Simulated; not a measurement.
# CH2SZn at 6 levels of theory: results, times and hardware

CH2SZn has 5 atoms, and is taken here as neutral and with spin multiplicity 1. A run at the CCSD(T)/def2-TZVPP level (165 basis functions) finished in 35 s, on 2 threads of an Arm Neoverse V1. Every run below took under a minute.

Neighbour distances: Zn–C 2.13 Å, C–S 1.68 Å, S–H 1.36 Å, C–H 1.10 Å. Single points, computed with an electronic-structure code. Settings: def2-TZVPP (165 functions). Hardware for each run: 2 threads of an Arm Neoverse V1.

| Method | Energy (hartree) | Correlation energy (hartree) | HOMO–LUMO gap (eV) | Wall time | Notes |
| --- | --- | --- | --- | --- | --- |
| PBE-D4 | −2216.34804 | – | – | 1.9 s |  |
| r²SCAN-D4 | −2216.75933 | – | – | 3.9 s |  |
| B3LYP-D4 | −2216.90715 | – | – | 2.4 s |  |
| PBE0-D4 | −2216.38871 | – | 2.78 | 2.6 s |  |
| ωB97M-V | −2216.67595 | – | – | 9.0 s |  |
| CCSD(T) | −2215.13562 | −0.86125 | – | 35 s | 15 frozen orbitals |

At the same numerical settings on the same kind of machine, r²SCAN-D4 took about 2.1 times as long as PBE-D4, ωB97M-V about 4.9 times and CCSD(T) about 19 times.

The CCSD(T) run was launched with `dft run in.yaml --threads 2 --pin off --events-out ev --progress --plain --max-ram 4352MiB`.

Each time is the wall time of a single run on a host shared with other jobs, which makes it rough. The program was a development build of December 2026, and later builds may differ in speed. Unless noted, its times include a search for a lower state from other starts. Results belong to these settings; their convergence is not shown here.
